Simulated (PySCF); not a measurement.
# The cost of calculations on C3H7Cl3OSi

C3H7Cl3OSi (SMILES CC(C)O[Si](Cl)(Cl)Cl) has 15 atoms, and is taken here as neutral and with spin multiplicity 1. An NMR calculation at the PBE0/pcSseg-1 level (199 basis functions) finished in 43 s in PySCF, on 1 thread of an Arm Neoverse V1. Every run below took under a minute.

Neighbour distances include: Si–Cl 2.03 to 2.05 Å, Si–O 1.62 Å, C–O 1.43 Å, C–C 1.51 to 1.52 Å. NMR calculations, run with PySCF 2.14.0 (with in-house routines). Settings: pcSseg-1 (199 functions); density fitting. Each run used 1 thread of an Arm Neoverse V1.
- KT2: 42 s; mean C shielding 140.9 ppm, mean H shielding 29.44 ppm, HOMO–LUMO gap 6.22 eV
- PBE0 (also field gradients and fields on a grid): 43 s; mean C shielding 143.2 ppm, mean H shielding 29.56 ppm, HOMO–LUMO gap 8.86 eV

No ratio is drawn from the two times, since the runs differ in settings.

Each time is the wall time of a single run on a shared host, where other jobs can slow it. Results belong to these settings; their convergence is not shown here.
